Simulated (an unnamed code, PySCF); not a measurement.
# What HF and MP2 cost for C2H4O2

C2H4O2 has 8 atoms, and is taken here with a charge of +1 and with spin multiplicity 2. A run at the MP2/def2-SVP level (76 basis functions) finished in 1.2 s in PySCF, on 1 thread of an AMD EPYC 9R45 (Zen 5).

Neighbour distances: C–O 1.34 to 1.35 Å, C–C 1.33 Å, O–H 0.96 Å, C–H 1.08 Å. Single points, computed with PySCF 2.14.0. Settings: unrestricted.

| Method | Basis | Energy (hartree) | Correlation energy (hartree) | Wall time | Hardware | Notes |
| --- | --- | --- | --- | --- | --- | --- |
| HF | aug-cc-pVDZ (128 functions) | −227.52113 | – | 3.3 s | 1 thread, Arm Neoverse V2 | density fitting with def2-universal-jkfit |
| MP2 | def2-SVP (76 functions) | −227.92038 | −0.61331 | 1.2 s | 1 thread, AMD EPYC 9R45 (Zen 5) |  |

No ratio is drawn from the two times, since the runs differ in hardware and settings.

Another geometry was used too. Neighbour distances: C–O 1.35 to 1.37 Å, C–C 1.35 Å, O–H 0.97 to 0.98 Å, C–H 1.10 Å. Single point, computed with the unnamed code. Settings: def2-TZVPD (190 functions); unrestricted; PBE0. Result: energy −228.56920 hartree.

The MP2/def2-SVP run was launched with `OMP_NUM_THREADS=1 python input.py`.

Times are wall-clock times, each measured once on a shared host, where other jobs can slow it. Results belong to these settings; their convergence is not shown here.
